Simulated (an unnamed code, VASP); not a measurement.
# How long does r²SCAN take for MnHgO3?

The system is a crystal of composition MnHgO3. A run at the r²SCAN level (5 atoms, 7×7×6 k mesh) finished in 1.9 min in VASP, with 1 MPI rank on an Intel Xeon 6975P-C (Granite Rapids).

Starting cell: 10 atoms, space group P4mm, edges of 3.641, 3.641 and 9.355 Å, angles of 90°, 12.40 Å³ per atom. Relaxation of cell and atoms, run with the unnamed code. Further output: populations. Settings: plane waves to 420 eV with PAW; an 8×8×4 k mesh; spin-polarised; PBE. Result: relaxed volume 12.42 Å³/atom, no gap.

Another cell: 5 atoms, space group P4mm, edges of 3.751, 3.751 and 4.009 Å, angles of 90°, 11.28 Å³ per atom. Single point with forces, stress and populations, computed with VASP 6.6.1. Settings: plane waves to 520 eV with PAW (Hg, Mn_pv, O); a 7×7×6 k mesh; no spin polarisation. r²SCAN took 1.9 min with 1 MPI rank on an Intel Xeon 6975P-C (Granite Rapids). Result: no gap, pressure −3.1 GPa, largest force 0.671 eV/Å.

The forces show that the atoms are well away from equilibrium. The time of r²SCAN includes a first step with PBE, which took 28 s. A busy host probably lengthened the run of r²SCAN.

Each step of the r²SCAN run was launched with `mpirun -np 1 vasp_std > vasp.out`.

Each time is the wall time of a single run on a shared host, where other jobs can slow it. Results belong to these settings; their convergence is not shown here.
